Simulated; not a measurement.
# CHBK: results and run times by method

CHBK (SMILES B=[C+][K]) has 4 atoms, and is taken here with a charge of +1 and with spin multiplicity 3, which need not be its ground state. A run at the CCSD(T)/def2-TZVPP level (109 basis functions) finished in 12 s, on 1 thread of an Arm Neoverse V1. Every run below took under a minute.

Neighbour distances: K–C 2.84 Å, B–C 1.45 Å, B–H 1.19 Å. Single points, computed with an electronic-structure code. Settings: unrestricted. Each one ran with 1 thread of an Arm Neoverse V1.
- PBE0 (def2-TZVPD, 119 functions; also forces): 6.0 s; energy −662.87444 hartree
- CCSD(T) (def2-TZVPP, 109 functions; 7 frozen orbitals): 12 s; energy −662.39438 hartree, correlation energy −0.37882 hartree

No ratio is drawn from the two times, since the runs differ in settings.

The CCSD(T)/def2-TZVPP run was launched with `dft run input.yaml --threads 1 --pin off --max-ram 2610MiB --events-out events.jsonl --progress --plain --runs-dir runs`.

Times are wall-clock times, each measured once on a shared host, where other jobs can slow it. The program was a development build of December 2026, and later builds may differ in speed. Unless noted, its times include a search for a lower state from other starts. Results belong to these settings; their convergence is not shown here.
